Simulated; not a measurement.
# Timings for SiH3BrClF: PBE and r²SCAN

SiH3BrClF has 7 atoms, and is taken here as neutral and with spin multiplicity 1. A geometry optimisation at the r²SCAN/def2-SVP level (97 basis functions) finished in 20 s, on 2 threads of an AMD EPYC 7R13 (Zen 3).

Neighbour distances at the start: Si–Cl 2.05 Å, Si–F 1.66 Å, Br–H 1.48 Å, Si–H 1.48 Å. No bond of normal length joins SiH2ClF and HBr, which come within 2.18 Å. Geometry optimisation, run with an electronic-structure code. Settings: def2-SVP (97 functions). r²SCAN took 20 s on 2 threads of an AMD EPYC 7R13 (Zen 3). Result: energy −3424.86407 hartree, dipole 0.60 D.

Neighbour distances at the start: Si–Cl 2.12 Å, Si–F 1.63 Å, Br–H 1.51 Å, Si–H 1.49 Å. No bond of normal length joins SiH2ClF and HBr, which come within 2.57 Å. Geometry optimisation, computed with an electronic-structure code. Settings: def2-SVP (97 functions). PBE took 30 s on 2 threads of an Arm Neoverse V1. Result: energy −3424.13716 hartree, dipole 2.14 D.

The r²SCAN run was launched with `dft run input.yaml --threads 2 --pin off --max-ram 3072MiB --backend cpu --events-out ev --progress --plain --runs-dir out`.

Each time is the wall time of a single run on a host shared with other jobs, which makes it rough. The program was a development build of December 2026, and later builds may differ in speed. Unless noted, its times include a search for a lower state from other starts. Results belong to these settings; their convergence is not shown here.
